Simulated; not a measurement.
# C5H5F3Hf: results and run times by method

C5H5F3Hf has 14 atoms, and is taken here with a charge of +1 and with spin multiplicity 2. A run at the PBE0-D4/def2-TZVP level (318 basis functions) took 2.6 min, on 4 threads of an Arm Neoverse V2. Every run below took under five minutes.

Neighbour distances: Hf–F 1.93 Å, Hf–C 2.53 Å, C–C 1.43 Å, C–H 1.10 Å. Single points, computed with an electronic-structure code. Settings: def2-TZVP (318 functions); unrestricted; no search from other starts; core potential. Each one ran with 4 threads of an Arm Neoverse V2.
- PBE-D4 (started from an earlier run): 41 s; energy −540.73442 hartree
- PBE0-D4: 2.6 min; energy −540.70724 hartree
- r²SCAN0-D4 (started from an earlier run): 2.3 min; energy −540.91837 hartree

No ratio to PBE-D4 is drawn for PBE0-D4 or r²SCAN0-D4, because of different settings or a start from an earlier run.

The PBE0-D4 run was launched with `dft run in.yaml --threads 4 --pin off --events-out ev --progress --plain --max-ram 4787MiB`.

Times are wall-clock times, each measured once on a shared host, where other jobs can slow it. The program was a development build of December 2026, and later builds may differ in speed. The results hold for the settings shown, and need not be converged.
